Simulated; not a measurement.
# What PBE and MP2 cost for Sn4O6

Sn4O6 has 10 atoms, and is taken here with a charge of +1 and with spin multiplicity 4, which need not be its ground state. A run at the MP2/def2-SVP level (188 basis functions) took 14 s, on 4 threads of an Intel Xeon at 2.6 GHz, building on an earlier run. Every run below took under five minutes.

Neighbour distances: Sn–Sn 3.27 to 3.41 Å, Sn–O 2.10 to 2.25 Å, O–O 1.22 Å. No bond of normal length joins Sn4O4 and O2, which come within 2.94 Å. Single points, run with an electronic-structure code. Settings: unrestricted; no search from other starts. Hardware for each run: 4 threads of an Intel Xeon at 2.6 GHz.

| Method | Basis | Energy (hartree) | Correlation energy (hartree) | Wall time | Notes |
| --- | --- | --- | --- | --- | --- |
| BLYP-D4 | def2-TZVP (386 functions) | −1308.49416 | – | 17 s | core potential; started from an earlier run |
| PBE-D4 | def2-TZVP (386 functions) | −1308.24770 | – | 15 s | core potential; started from an earlier run |
| r²SCAN-D4 | def2-TZVP (386 functions) | −1308.78882 | – | 29 s | core potential; started from an earlier run |
| HF | STO-3G (138 functions) | −24296.31904 | – | 38 s |  |
| PBE0-D4 | def2-TZVP (386 functions) | −1308.20846 | – | 38 s | core potential; started from an earlier run |
| PBE-QIDH | def2-TZVP (386 functions) | −1307.32867 | – | 65 s | 22 frozen orbitals; core potential; started from an earlier run |
| MP2 | def2-SVP (188 functions) | −1303.53927 | −1.47863 | 14 s | 22 frozen orbitals; core potential; started from an earlier run |

No ratio to PBE-D4/def2-TZVP is drawn for the higher levels, because of different settings or a start from an earlier run.

The MP2/def2-SVP run was launched with `dft run in.yaml --threads 4 --pin off --events-out ev --progress --plain --max-ram 6963MiB`.

Each time is the wall time of a single run on a host shared with other jobs, which makes it rough. The program was a development build of December 2026, and later builds may differ in speed. Results belong to these settings; their convergence is not shown here.
